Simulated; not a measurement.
# How long does LC-ωPBE take for BSi2NH8S?

BSi2NH8S has 13 atoms, and is taken here with a charge of +1 and with spin multiplicity 2. A run at the LC-ωPBE/cc-pVTZ-DK level (274 basis functions) needed 25 s, on 4 threads of an Intel Xeon 6975P-C (Granite Rapids).

Neighbour distances include: Si–S 2.14 to 2.32 Å, B–S 2.06 Å, Si–N 1.69 Å, B–Si 1.94 Å. Single points, computed with an electronic-structure code. Settings: unrestricted. Each one ran with 4 threads of an Intel Xeon 6975P-C (Granite Rapids).

| Method | Basis | Energy (hartree) | Wall time | Notes |
| --- | --- | --- | --- | --- |
| wPBEh | def2-mTZVPP (164 functions) | −1060.93623 | 3.9 s |  |
| LC-ωPBE | cc-pVTZ-DK (274 functions) | −1063.38147 | 25 s | also forces |

No cost ratio is given, since the runs differ in settings.

The LC-ωPBE/cc-pVTZ-DK run was launched with `dft run in.yaml --threads 4 --pin off --events-out ev --progress --plain --max-ram 10444MiB`.

Times are wall-clock times, each measured once on a shared host, where other jobs can slow it. The times of the program are those of a development build of December 2026. Unless noted, its times include a search for a lower state from other starts. The results hold for the settings shown, and need not be converged.
